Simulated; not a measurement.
# C9H6N2 at 2 levels of theory: results, times and hardware

C9H6N2 (SMILES C=C1C=CC=C2C=C(C#N)N12) has 17 atoms, and is taken here as neutral and with spin multiplicity 1. A run at the r²SCAN-D4/def2-SVP level (184 basis functions) finished in 2.3 s, on 8 threads of an Arm Neoverse V1.

Neighbour distances: C–N 1.15 to 1.42 Å, C–C 1.34 to 1.46 Å, C–H 1.07 to 1.08 Å. Single points, computed with an electronic-structure code. Hardware for each run: 8 threads of an Arm Neoverse V1.
- r²SCAN-D4 (def2-SVP, 184 functions; no search from other starts): 2.3 s; energy −455.34516 hartree
- HF (STO-3G, 61 functions): 0.24 s; energy −447.42109 hartree

No cost ratio is given, since the runs differ in settings.

The r²SCAN-D4/def2-SVP run was launched with `dft run input.yaml --threads 8 --pin off --max-ram 13920MiB --events-out events.jsonl --progress --plain --runs-dir runs`.

Times are wall-clock times, each measured once on a shared host, where other jobs can slow it. The times of the program are those of a development build of December 2026. Unless noted, its times include a search for a lower state from other starts. Results belong to these settings; their convergence is not shown here.
